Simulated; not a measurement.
Timings for AlN: PBEsol and PBE0

The system is a periodic cell of composition AlN. A run at the PBE0 level (96 atoms, 1×1×1 k mesh) needed 19 s, on one NVIDIA GB300 GPU and 8 threads of an Arm Neoverse V2. Every run below took under a minute.

Cell: 96 atoms, space group P1, edges of 9.341, 10.787 and 9.967 Å, angles of 90°, 10.46 Å³ per atom. Single points with forces, populations and analysis of states, computed with an electronic-structure code. Settings: plane waves to 420 eV with PAW; a 1×1×1 k mesh; no spin polarisation. Each run used one NVIDIA GB300 GPU and 8 threads of an Arm Neoverse V2.

Method  Gap (eV)  Largest force (eV/Å)  Wall time  Notes
PBEsol  3.38      9.336                 3.0 s      also stress
PBE0    5.52      9.526                 19 s

No ratio is drawn from the two times, since the runs differ in settings. From PBEsol to PBE0 the gap goes from 3.38 to 5.52 eV. The forces show that the atoms are well away from equilibrium.

The PBE0 run was launched with:
    dft run in.yaml --threads 8 --pin off --max-ram 118750MiB --runs-dir r --events-out ev --progress --plain --backend cuda --devices 0,

Times are wall-clock times, each measured once on a host shared with other jobs, which makes it rough. Other jobs may have used the GPU too. The times of the program are those of a development build of December 2026. Gaps are read on the k mesh, which can miss the band edges. Results belong to these settings; their convergence is not shown here.
